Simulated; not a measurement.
C4H6F4: results and run times by method

C4H6F4 (SMILES CC(F)(F)CC(F)F) has 14 atoms, and is taken here as neutral and with spin multiplicity 1. A run at the CCSD(T)/def2-TZVPP level (332 basis functions) needed 22 s, on one NVIDIA H100 GPU and 2 threads of an AMD EPYC 7R13 (Zen 3).

Neighbour distances: C–F 1.36 to 1.37 Å, C–C 1.50 to 1.52 Å, C–H 1.09 Å. Single points, run with an electronic-structure code. Each run used one NVIDIA H100 GPU and 2 threads of an AMD EPYC 7R13 (Zen 3).

Method      Basis                       Energy (hartree)  Correlation energy (hartree)  HOMO–LUMO gap (eV)  Dipole (D)  Wall time  Notes
LDA         def2-TZVPP (332 functions)  −551.69484        –                             8.42                –           12 s
revPBE-D4   def2-TZVPP (332 functions)  −555.50996        –                             8.44                –           13 s
B97M-V      def2-TZVPP (332 functions)  −555.52842        –                             9.18                –           12 s
r²SCAN-D4   def2-TZVPP (332 functions)  −555.41593        –                             9.51                0.83        13 s       also forces
HSE06-D4    def2-TZVPP (332 functions)  −555.08389        –                             10.27               –           13 s
PBE0-D4     def2-TZVPP (332 functions)  −555.10952        –                             11.05               –           15 s
r²SCAN0-D4  def2-TZVPP (332 functions)  −555.34809        –                             11.83               –           11 s
PBE-QIDH    def2-TZVPP (332 functions)  −555.03293        –                             –                   –           17 s       8 frozen orbitals
MP2         def2-QZVPP (636 functions)  −554.80450        −1.80383                      –                   –           23 s       8 frozen orbitals
RPA@PBE     def2-TZVPP (332 functions)  −555.45417        −2.57288                      –                   –           19 s       8 frozen orbitals
CCSD(T)     def2-TZVPP (332 functions)  −554.73192        −1.75514                      –                   –           22 s       8 frozen orbitals

No ratio to LDA/def2-TZVPP is drawn for the higher levels, because of different settings or a GPU on a shared host.

The CCSD(T)/def2-TZVPP run was launched with:
    dft run in.yaml --threads 2 --pin off --events-out ev --progress --plain --max-ram 32768MiB --backend cuda --devices 0, --max-vram 18GiB

Each time is the wall time of a single run on a host shared with other jobs, which makes it rough. Other jobs may have used the GPU too. The times of the program are those of a development build of December 2026. Unless noted, its times include a search for a lower state from other starts. Results belong to these settings; their convergence is not shown here.
